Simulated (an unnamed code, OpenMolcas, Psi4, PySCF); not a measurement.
How long does CCSD(T) take for CH3BCl?

CH3BCl has 6 atoms, and is taken here with a charge of +1 and with spin multiplicity 1. A run at the CCSD(T)/aug-cc-pVDZ level (100 basis functions) finished in 28 s in the unnamed code, on 1 thread of an Intel Xeon Platinum 8259CL (Cascade Lake).

Neighbour distances: B–Cl 1.73 Å, B–C 1.54 Å, C–H 1.09 to 1.10 Å. Single points, computed with the unnamed code. Settings: aug-cc-pVDZ (100 functions). Each one ran with 1 thread of an Intel Xeon Platinum 8259CL (Cascade Lake).

Method     Energy (hartree)  Correlation energy (hartree)  HOMO–LUMO gap (eV)  Wall time  Notes
PBE        −524.36030        –                             3.85                11 s
revPBE     −524.54981        –                             3.88                7.2 s
r²SCAN     −524.57249        –                             4.38                11 s
HF         −523.50757        –                             12.96               6.3 s
B3LYP      −524.66412        –                             5.62                13 s
CAM-B3LYP  −524.60832        –                             8.62                14 s
ωB97M-V    −524.58542        –                             10.51               61 s
B2PLYP     −524.42755        –                             –                   18 s       7 frozen orbitals
MP2        −523.86508        −0.35750                      –                   7.2 s      7 frozen orbitals
RPA@PBE    −524.08979        −0.61152                      –                   17 s       7 frozen orbitals
CCSD(T)    −523.91426        −0.40669                      –                   28 s       7 frozen orbitals

On like hardware and at like settings, ωB97M-V took about 8.4 times as long as revPBE, B2PLYP about 2.5 times and MP2 about as long. No ratio to revPBE is drawn for CAM-B3LYP, RPA@PBE or CCSD(T), because of different settings, searches for a lower state or possibly different loads on the hosts. MP2 gives 88 % of the correlation energy of CCSD(T).

The geometry is the same as above. Single points, run with Psi4 1.11. Settings: aug-cc-pVDZ (100 functions).

Method  Energy (hartree)  Correlation energy (hartree)  HOMO–LUMO gap (eV)  Hardware                                       Notes
PBE     −524.36030        –                             3.85                1 thread, AMD EPYC 7R43 (Zen 3)                also forces
r²SCAN  −524.57242        –                             4.38                1 thread, AMD EPYC 7R43 (Zen 3)
HF      −523.50757        –                             12.96               1 thread, AMD EPYC 7R43 (Zen 3)
B3LYP   −524.66412        –                             5.62                1 thread, AMD EPYC 7R43 (Zen 3)                also forces
B2PLYP  −524.42756        –                             –                   1 thread, Intel Xeon 6975P-C (Granite Rapids)  7 frozen orbitals; density fitting for correlation
MP2     −523.86508        −0.35750                      –                   1 thread, AMD EPYC 7R43 (Zen 3)                7 frozen orbitals
MP3     −523.89545        −0.38787                      –                   1 thread, Intel Xeon 6975P-C (Granite Rapids)  7 frozen orbitals
CCSD    −523.89935        −0.39178                      –                   1 thread, Intel Xeon 6975P-C (Granite Rapids)  7 frozen orbitals

MP2 gives 91 % of the correlation energy of CCSD.

The geometry is the same as above. Single points, computed with PySCF 2.14.0. Settings: aug-cc-pVDZ (100 functions). Hardware for each run: 1 thread of an Arm Neoverse V2.

Method   Energy (hartree)  Correlation energy (hartree)  HOMO–LUMO gap (eV)  Notes
PBE      −524.36030        –                             3.85
r²SCAN   −524.57248        –                             4.38
B3LYP    −524.66412        –                             5.62
CCSD(T)  −523.91427        −0.40669                      –                   7 frozen orbitals

The geometry is the same as above. Single points, computed with OpenMolcas 26.06. Settings: aug-cc-pVDZ (100 functions). Each run used 1 thread of an AMD EPYC 7R43 (Zen 3).

Method   Energy (hartree)  Correlation energy (hartree)  HOMO–LUMO gap (eV)  Notes
PBE      −524.36030        –                             3.85
r²SCAN   −524.57246        –                             4.38
HF       −523.50757        –                             12.96
PBE0     −524.40759        –                             6.13
B2PLYP   −524.42755        –                             –                   7 frozen orbitals
MP2      −523.86508        −0.35750                      –                   7 frozen orbitals
CCSD(T)  −523.91426        −0.40669                      –                   7 frozen orbitals; Cholesky decomposition

The CCSD(T) (unnamed code) run was launched with:
    dft run run.yaml --threads 1 --pin off --max-ram 3480MiB --events-out events.jsonl --progress --plain --runs-dir runs

Each time is the wall time of a single run on a host shared with other jobs, which makes it rough. The times of the unnamed code are those of a development build of December 2026. Unless noted, its times include a search for a lower state from other starts. The results hold for the settings shown, and need not be converged.
